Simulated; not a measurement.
Timings for C7H8CuN: PBE, PBE-QIDH and more

C7H8CuN has 17 atoms, and is taken here as neutral and with spin multiplicity 3, which need not be its ground state. A run at the PBE-QIDH/def2-TZVP level (341 basis functions) took 50 s, on 4 threads of an Arm Neoverse V2, building on an earlier run. Every run below took under a minute.

Neighbour distances include: Cu–N 1.92 Å, Cu–C 1.93 Å, C–N 1.36 Å, C–C 1.33 to 1.41 Å. Single points, computed with an electronic-structure code. Settings: unrestricted; no search from other starts. Each run used 4 threads of an Arm Neoverse V2.

Method     Basis                      Energy (hartree)  Wall time  Notes
PBE-D4     def2-TZVP (341 functions)  −1966.20326       12 s       started from an earlier run
r²SCAN-D4  def2-TZVP (341 functions)  −1966.65100       27 s       started from an earlier run
HF         STO-3G (66 functions)      −1940.68751       1.6 s
LC-ωPBE    def2-TZVP (341 functions)  −1966.36729       37 s       started from an earlier run
PBE0-D4    def2-TZVP (341 functions)  −1966.20967       22 s       started from an earlier run
PBE-QIDH   def2-TZVP (341 functions)  −1965.82392       50 s       17 frozen orbitals; started from an earlier run

No ratio to PBE-D4/def2-TZVP is drawn for the higher levels, because of a start from an earlier run. ⟨S²⟩ of the unrestricted determinant reaches 3.65, against 2.00 for a pure spin state.

The PBE-QIDH/def2-TZVP run was launched with:
    dft run in.yaml --threads 4 --pin off --events-out ev --progress --plain --max-ram 4787MiB

Times are wall-clock times, each measured once on a host shared with other jobs, which makes it rough. The times of the program are those of a development build of December 2026. Results belong to these settings; their convergence is not shown here.
